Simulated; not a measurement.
# K4N4H8: results and run times by method

K4N4H8 has 16 atoms, and is taken here as neutral and with spin multiplicity 1. A run at the RPA@PBE/def2-TZVP level (304 basis functions) finished in 11 s, on 4 threads of an Intel Xeon 6975P-C (Granite Rapids), building on an earlier run. Every run below took under a minute.

Neighbour distances: K–K 3.50 to 3.86 Å, K–N 2.70 to 2.73 Å, K–H 2.91 to 2.92 Å, N–H 1.03 Å. Single points, computed with an electronic-structure code. Settings: no search from other starts. Each one ran with 4 threads of an Intel Xeon 6975P-C (Granite Rapids).

| Method | Basis | Energy (hartree) | Correlation energy (hartree) | HOMO–LUMO gap (eV) | Wall time | Notes |
| --- | --- | --- | --- | --- | --- | --- |
| BLYP-D4 | def2-TZVP (304 functions) | −2623.68155 | – | 2.22 | 4.1 s | started from an earlier run |
| PBE-D4 | def2-TZVP (304 functions) | −2622.61018 | – | 2.32 | 4.3 s | started from an earlier run; also forces |
| r²SCAN-D4 | def2-TZVP (304 functions) | −2623.48091 | – | 3.01 | 7.0 s | started from an earlier run |
| HF | STO-3G (80 functions) | −2591.97991 | – | 10.29 | 0.50 s |  |
| PBE0-D4 | def2-TZVP (304 functions) | −2622.80404 | – | 4.08 | 8.5 s | started from an earlier run |
| r²SCAN0-D4 | def2-TZVP (304 functions) | −2623.44801 | – | 4.54 | 9.5 s | started from an earlier run |
| PBE-QIDH | def2-TZVP (304 functions) | −2622.36550 | – | – | 11 s | 24 frozen orbitals; started from an earlier run |
| MP2 | def2-TZVP (304 functions) | −2620.84883 | −1.60608 | – | 7.5 s | 24 frozen orbitals; started from an earlier run |
| RPA@PBE | def2-TZVP (304 functions) | −2621.66374 | −2.48828 | – | 11 s | 24 frozen orbitals; started from an earlier run |

No ratio to PBE-D4/def2-TZVP is drawn for the higher levels, since the runs differ in settings.

The RPA@PBE/def2-TZVP run was launched with `dft run in.yaml --threads 4 --pin off --events-out ev --progress --plain --max-ram 8704MiB`.

Times are wall-clock times, each measured once on a shared host, where other jobs can slow it. The program was a development build of December 2026, and later builds may differ in speed. The results hold for the settings shown, and need not be converged.
